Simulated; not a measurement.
# CuN2H3: results and run times by method

CuN2H3 (SMILES N=[NH+][CuH-]) has 6 atoms, and is taken here as neutral and with spin multiplicity 3, which need not be its ground state. A run at the PBE0/def2-TZVPD level (149 basis functions) finished in 41 s, on 1 thread of an AMD EPYC (Zen 3). Every run below took under a minute.

Neighbour distances: Cu–N 1.92 Å, N–N 1.24 Å, Cu–H 1.51 Å, N–H 1.03 to 1.04 Å. Single point, computed with an electronic-structure code. Settings: def2-TZVPD (149 functions); unrestricted. PBE0 took 41 s on 1 thread of an AMD EPYC (Zen 3). Result: energy −1751.37007 hartree.

Another geometry was used too. Neighbour distances: Cu–N 1.85 Å, N–N 1.25 Å, Cu–H 1.48 Å, N–H 1.03 to 1.05 Å. Single point, run with an electronic-structure code. Settings: def2-SVP (74 functions); unrestricted; no search from other starts. r²SCAN-D4 took 8.7 s on 1 thread of an AMD EPYC (Zen 3). Result: energy −1751.30187 hartree.

The PBE0/def2-TZVPD run was launched with `dft run input.yaml --threads 1 --pin off --max-ram 2610MiB --events-out events.jsonl --progress --plain --runs-dir runs`.

Each time is the wall time of a single run on a shared host, where other jobs can slow it. The program was a development build of December 2026, and later builds may differ in speed. Unless noted, its times include a search for a lower state from other starts. The results hold for the settings shown, and need not be converged.
